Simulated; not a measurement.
How long does B3LYP take for C2H7ClFIn?

C2H7ClFIn has 12 atoms, and is taken here as neutral and with spin multiplicity 1. A geometry optimisation at the B3LYP/def2-SVP level (121 basis functions) took 66 s, on 4 threads of an Arm Neoverse V1. Every run below took under five minutes.

Neighbour distances at the start: In–Cl 2.40 Å, In–C 2.16 to 2.18 Å, F–H 0.93 Å, C–H 1.10 Å. No bond of normal length joins C2H6ClIn and HF, which come within 2.06 Å. Geometry optimisation, run with an electronic-structure code. Settings: def2-SVP (121 functions); core potential. B3LYP took 66 s on 4 threads of an Arm Neoverse V1. Result: energy −830.46292 hartree, dipole 2.79 D.

Neighbour distances at the start: In–Cl 2.44 Å, In–C 2.16 Å, F–H 0.94 Å, C–H 1.11 Å. No bond of normal length joins C2H6ClIn and HF, which come within 2.56 Å. Geometry optimisation, computed with an electronic-structure code. Settings: def2-SVP (121 functions); core potential. PBE took 12 s on 4 threads of an Arm Neoverse V2. Result: energy −829.97532 hartree, dipole 2.83 D.

The B3LYP run was launched with:
    dft run input.yaml --threads 4 --pin off --max-ram 5120MiB --backend cpu --events-out ev --progress --plain --runs-dir out

Times are wall-clock times, each measured once on a host shared with other jobs, which makes it rough. The times of the program are those of a development build of December 2026. Unless noted, its times include a search for a lower state from other starts. The results hold for the settings shown, and need not be converged.
